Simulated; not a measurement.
# Timings for C2H8FGaSi: BLYP, CCSD(T) and more

C2H8FGaSi (SMILES C[Si](C)(F)[GaH2]) has 13 atoms, and is taken here as neutral and with spin multiplicity 1. A run at the CCSD(T)/def2-TZVPP level (295 basis functions) finished in 8.5 s, on one NVIDIA H100 GPU and 2 threads of an AMD EPYC 7R13 (Zen 3).

Neighbour distances include: Ga–Si 2.43 Å, Si–F 1.62 Å, Si–C 1.87 Å, Ga–H 1.57 to 1.58 Å. Single points, computed with an electronic-structure code. Hardware for each run: one NVIDIA H100 GPU and 2 threads of an AMD EPYC 7R13 (Zen 3).

| Method | Basis | Energy (hartree) | Correlation energy (hartree) | HOMO–LUMO gap (eV) | Dipole (D) | Wall time | Notes |
| --- | --- | --- | --- | --- | --- | --- | --- |
| BLYP-D4 | def2-TZVPP (295 functions) | −2395.39948 | – | 3.16 | – | 6.5 s |  |
| revPBE-D4 | def2-TZVPP (295 functions) | −2395.13964 | – | 3.28 | – | 3.1 s |  |
| B97M-V | def2-TZVPP (295 functions) | −2394.90474 | – | 3.55 | – | 3.9 s |  |
| r²SCAN-D4 | def2-TZVPP (295 functions) | −2395.24952 | – | 3.67 | 1.75 | 3.9 s | also forces |
| HSE06-D4 | def2-TZVPP (295 functions) | −2394.79419 | – | 4.33 | – | 4.9 s |  |
| LC-ωPBE | def2-TZVPP (295 functions) | −2394.93630 | – | 9.73 | – | 7.0 s |  |
| PBE0-D4 | def2-TZVPP (295 functions) | −2394.81156 | – | 5.09 | – | 3.8 s |  |
| B2PLYP | def2-TZVPP (295 functions) | −2394.75574 | – | – | – | 8.0 s | 17 frozen orbitals |
| MP2 | def2-QZVPP (570 functions) | −2393.49520 | −1.26158 | – | – | 10 s | 17 frozen orbitals |
| RPA@PBE | def2-TZVPP (295 functions) | −2393.67407 | −1.57581 | – | – | 8.0 s | 17 frozen orbitals |
| CCSD(T) | def2-TZVPP (295 functions) | −2393.21247 | −1.03712 | – | – | 8.5 s | 17 frozen orbitals |

No ratio to BLYP-D4/def2-TZVPP is drawn for the higher levels, because of different settings or a GPU on a shared host.

The CCSD(T)/def2-TZVPP run was launched with `dft run in.yaml --threads 2 --pin off --events-out ev --progress --plain --max-ram 32768MiB --backend cuda --devices 0, --max-vram 18GiB`.

Each time is the wall time of a single run on a host shared with other jobs, which makes it rough. Other jobs may have used the GPU too. The times of the program are those of a development build of December 2026. Unless noted, its times include a search for a lower state from other starts. The results hold for the settings shown, and need not be converged.
